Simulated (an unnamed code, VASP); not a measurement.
# What PBE and HSE06 cost for PdTe2

The system is a slab of composition PdTe2. A run at the HSE06 level (3 atoms, 6×6×1 k mesh) took 33 s in the unnamed code, on one NVIDIA H100 GPU and 2 threads of an AMD EPYC 7R13 (Zen 3).

Cell: 3 atoms, edges of 3.988, 3.988 and 30.618 Å, angles of 90°, 90° and 120°. Single points with forces, stress and bands on a path, computed with the unnamed code. Settings: no spin polarisation.

| Method | Basis | k mesh | Gap (eV) | Largest force (eV/Å) | Wall time | Hardware |
| --- | --- | --- | --- | --- | --- | --- |
| PBE | PAW, 420 eV | 12×12×1 | 0.22 | 0.098 | 9.5 s | 2 threads, AMD EPYC 7R13 (Zen 3) |
| r²SCAN | PAW, 500 eV | 12×12×1 | 0.33 | 0.007 | 19 s | 2 threads, AMD EPYC 7R13 (Zen 3) |
| HSE06 | PAW, 420 eV | 6×6×1 | 0.73 | 0.258 | 33 s | 1 × NVIDIA H100 + 2 threads, AMD EPYC 7R13 (Zen 3) |
| PBE0 | PAW, 420 eV | 6×6×1 | 1.29 | 0.254 | 77 s | 1 × NVIDIA H100 + 2 threads, AMD EPYC 7R13 (Zen 3) |

No ratio to PBE is drawn for r²SCAN, HSE06 or PBE0, since the runs differ in hardware or settings.

Another structure of this composition, at the start: 3 atoms, edges of 3.933, 3.933 and 31.127 Å, angles of 90°, 90° and 120°. Relaxations of the atoms and part of the cell, computed with the unnamed code. Further output: fields on a grid. Settings: a 6×6×1 k mesh; no spin polarisation. Each run used one NVIDIA H100 GPU and 2 threads of an AMD EPYC 7R13 (Zen 3).

| Method | Basis | Gap (eV) | Wall time |
| --- | --- | --- | --- |
| LDA | PAW, 420 eV | none | 40 s |
| r²SCAN | PAW, 500 eV | none | 46 s |

No cost ratio is given, since the runs differ in settings.

Cell: 3 atoms, edges of 3.988, 3.988 and 30.618 Å, angles of 90°, 90° and 120°. Single points with forces and stress, run with VASP 6.6.1. Settings: a 6×6×1 k mesh; no spin polarisation.

| Method | Basis | Gap (eV) | Largest force (eV/Å) |
| --- | --- | --- | --- |
| PBE | PAW (Pd, Te), 400 eV | 0.43 | 0.074 |
| r²SCAN | PAW (Pd, Te), 440 eV | 0.58 | 0.006 |
| HSE06 | PAW (Pd, Te), 400 eV | 0.70 | 0.295 |

The gap is 0.27 eV wider with HSE06 than with PBE.

The starting cell is the same as just above. Relaxation of the atoms and part of the cell, run with the unnamed code. Settings: plane waves to 420 eV with PAW; a 6×6×1 k mesh; no spin polarisation. HSE06 took 4.6 min on one NVIDIA H100 GPU and 2 threads of an AMD EPYC 7R13 (Zen 3). Result: gap 0.76 eV.

Each step of the HSE06 (VASP) run was launched with `mpirun -np 1 vasp_std > vasp.out`.

Times are wall-clock times, each measured once on a host shared with other jobs, which makes it rough. Other jobs may have used the GPU too. The unnamed code was a development build of December 2026, and later builds may differ in speed. Gaps lie between the cell's highest filled and lowest empty level on the k mesh. The results hold for the settings shown, and need not be converged.
